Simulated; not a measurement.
# What PBEsol and BHLYP cost for C5H7N

C5H7N has 13 atoms, and is taken here with a charge of −1 and with spin multiplicity 2. A run at the BHLYP/STO-3G level (37 basis functions) needed 0.65 s, on 4 threads of an Intel Xeon 6975P-C (Granite Rapids). Every run below took under ten seconds.

Neighbour distances: C–N 1.37 Å, C–C 1.37 to 1.48 Å, N–H 1.00 Å, C–H 1.08 to 1.09 Å. Single point with forces, computed with an electronic-structure code. Settings: cc-pVDZ (119 functions); unrestricted; density fitting; scalar-relativistic. PBEsol-D3(BJ) took 3.3 s on 4 threads of an Intel Xeon 6975P-C (Granite Rapids). Result: energy −248.12802 hartree.

Another geometry was used too. Neighbour distances: C–N 1.26 Å, C–C 1.26 to 1.37 Å, N–H 0.92 Å, C–H 0.99 to 1.01 Å. The geometry need not be a minimum. Single point, computed with an electronic-structure code. Settings: STO-3G (37 functions); unrestricted. BHLYP took 0.65 s on 4 threads of an Intel Xeon 6975P-C (Granite Rapids). Result: energy −245.77256 hartree.

The BHLYP/STO-3G run was launched with `dft run in.yaml --threads 4 --pin off --events-out ev --progress --plain --max-ram 10444MiB`.

Each time is the wall time of a single run on a host shared with other jobs, which makes it rough. The times of the program are those of a development build of December 2026. Unless noted, its times include a search for a lower state from other starts. The results hold for the settings shown, and need not be converged.
